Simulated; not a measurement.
# What LDA and CCSD(T) cost for C2H3ClFNSi

C2H3ClFNSi (SMILES C[Si](F)(Cl)C#N) has 9 atoms, and is taken here as neutral and with spin multiplicity 1. A run at the CCSD(T)/def2-TZVPP level (250 basis functions) finished in 7.0 s, on one NVIDIA H100 GPU and 2 threads of an AMD EPYC 7R13 (Zen 3). Every run below took under a minute.

Neighbour distances include: Si–Cl 2.03 Å, Si–F 1.58 Å, Si–C 1.83 to 1.85 Å, C–N 1.15 Å. Single points, run with an electronic-structure code.

| Method | Basis | Energy (hartree) | Correlation energy (hartree) | HOMO–LUMO gap (eV) | Dipole (D) | Wall time | Hardware | Notes |
| --- | --- | --- | --- | --- | --- | --- | --- | --- |
| LDA | def2-TZVPP (250 functions) | −978.11316 | – | 6.20 | – | 1.9 s | 2 threads, AMD EPYC 7R13 (Zen 3) |  |
| BLYP-D4 | def2-TZVPP (250 functions) | −982.52256 | – | 6.37 | – | 3.1 s | 2 threads, AMD EPYC 7R13 (Zen 3) |  |
| B97M-V | def2-TZVPP (250 functions) | −982.32818 | – | 7.10 | – | 12 s | 2 threads, AMD EPYC 7R13 (Zen 3) |  |
| r²SCAN-D4 | def2-TZVPP (250 functions) | −982.39030 | – | 6.93 | 3.59 | 6.5 s | 2 threads, AMD EPYC 7R13 (Zen 3) | also forces |
| BHLYP-D4 | def2-TZVPP (250 functions) | −982.45886 | – | 11.21 | – | 5.5 s | 2 threads, AMD EPYC 7R13 (Zen 3) |  |
| HSE06-D4 | def2-TZVPP (250 functions) | −982.01185 | – | 8.00 | – | 5.5 s | 2 threads, AMD EPYC 7R13 (Zen 3) |  |
| PBE0-D4 | def2-TZVPP (250 functions) | −982.03755 | – | 8.79 | – | 5.5 s | 2 threads, AMD EPYC 7R13 (Zen 3) |  |
| PBE-QIDH | def2-TZVPP (250 functions) | −981.83578 | – | – | – | 9.5 s | 2 threads, AMD EPYC 7R13 (Zen 3) | 14 frozen orbitals |
| MP2 | cc-pV(Q+d)Z (438 functions) | −981.24675 | −1.14552 | – | – | 9.0 s | 1 × NVIDIA H100 + 2 threads, AMD EPYC 7R13 (Zen 3) | 14 frozen orbitals |
| RPA@PBE | def2-TZVPP (250 functions) | −981.67293 | −1.66721 | – | – | 7.5 s | 2 threads, AMD EPYC 7R13 (Zen 3) | 14 frozen orbitals |
| CCSD(T) | def2-TZVPP (250 functions) | −981.20888 | −1.13591 | – | – | 7.0 s | 1 × NVIDIA H100 + 2 threads, AMD EPYC 7R13 (Zen 3) | 14 frozen orbitals |

With matching settings and hardware, PBE0-D4/def2-TZVPP took about 2.9 times as long as LDA/def2-TZVPP, PBE-QIDH/def2-TZVPP about 5.0 times and RPA@PBE/def2-TZVPP about 3.9 times. No ratio to LDA/def2-TZVPP is drawn for r²SCAN-D4/def2-TZVPP, MP2/cc-pV(Q+d)Z or CCSD(T)/def2-TZVPP, since the runs differ in hardware or settings.

The CCSD(T)/def2-TZVPP run was launched with `dft run in.yaml --threads 2 --pin off --events-out ev --progress --plain --max-ram 32768MiB --backend cuda --devices 0, --max-vram 18GiB`.

Times are wall-clock times, each measured once on a host shared with other jobs, which makes it rough. Other jobs may have used the GPU too. The program was a development build of December 2026, and later builds may differ in speed. Unless noted, its times include a search for a lower state from other starts. The results hold for the settings shown, and need not be converged.
